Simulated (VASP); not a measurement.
# What LDA and r²SCAN cost for CrRh

The system is a crystal of composition CrRh. A relaxation of cell and atoms at the r²SCAN level (2 atoms, 6×6×4 k mesh) finished in 6.6 min in VASP, with 1 MPI rank on an AMD EPYC (Zen 5).

Starting cell: 2 atoms, space group P-6m2, edges of 2.673, 2.673 and 4.219 Å, angles of 90°, 90° and 120°, 13.05 Å³ per atom. Relaxations of cell and atoms, computed with VASP 6.6.1. Further output: populations. Settings: spin-polarised. Each one ran with 1 MPI rank on an AMD EPYC (Zen 5).
- LDA (plane waves to 600 eV with PAW (Cr_pv, Rh_pv); 14×14×8 mesh): 5.5 min; relaxed volume 12.18 Å³/atom, no gap
- r²SCAN (plane waves to 550 eV with PAW (Cr_pv, Rh_pv); 6×6×4 mesh): 6.6 min; relaxed volume 12.64 Å³/atom, no gap

No cost ratio is given, since the runs differ in settings. The time of r²SCAN includes a first relaxation with PBE, which took 79 s.

Each step of the r²SCAN run was launched with `mpirun -np 1 vasp_std > vasp.out`.

Each time is the wall time of a single run on a host shared with other jobs, which makes it rough. The 6×6×4 mesh is coarse, and a denser one would cost more. Some runs may not have reached the lowest state. The results hold for the settings shown, and need not be converged.
